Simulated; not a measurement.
# What PBE and CCSD(T) cost for C2H7In

C2H7In (SMILES [CH3][InH][CH3]) has 10 atoms, and is taken here as neutral and with spin multiplicity 3, which need not be its ground state. A run at the CCSD(T)/def2-SVP level (89 basis functions) needed 2.9 min, on 1 thread of an Arm Neoverse V2. Every run below took under five minutes.

Neighbour distances: In–C 2.16 Å, In–H 1.74 Å, C–H 1.09 Å. Single points, computed with an electronic-structure code. Settings: def2-SVP (89 functions); unrestricted; core potential. Each run used 1 thread of an Arm Neoverse V2.

| Method | Energy (hartree) | Correlation energy (hartree) | Wall time | Notes |
| --- | --- | --- | --- | --- |
| BLYP | −270.19590 | – | 26 s |  |
| PBE | −270.18182 | – | 30 s |  |
| r²SCAN | −270.32218 | – | 67 s |  |
| HF | −268.76206 | – | 17 s |  |
| B3LYP | −270.37416 | – | 27 s |  |
| HSE06 | −270.19115 | – | 35 s |  |
| PBE0 | −270.19778 | – | 35 s |  |
| PBE-QIDH | −269.87811 | – | 55 s | 6 frozen orbitals |
| MP2 | −269.13788 | −0.37582 | 18 s | 6 frozen orbitals |
| RPA@PBE0 | −269.36887 | −0.62741 | 68 s | 6 frozen orbitals |
| CCSD(T) | −269.20656 | −0.44450 | 2.9 min | 6 frozen orbitals |

No ratio to PBE is drawn for the higher levels, because of different settings or searches for a lower state. MP2 gives 85 % of the correlation energy of CCSD(T).

The CCSD(T) run was launched with `dft run input.yaml --threads 1 --pin off --max-ram 2610MiB --events-out events.jsonl --progress --plain --runs-dir runs`.

Times are wall-clock times, each measured once on a shared host, where other jobs can slow it. The program was a development build of December 2026, and later builds may differ in speed. Unless noted, its times include a search for a lower state from other starts. The results hold for the settings shown, and need not be converged.
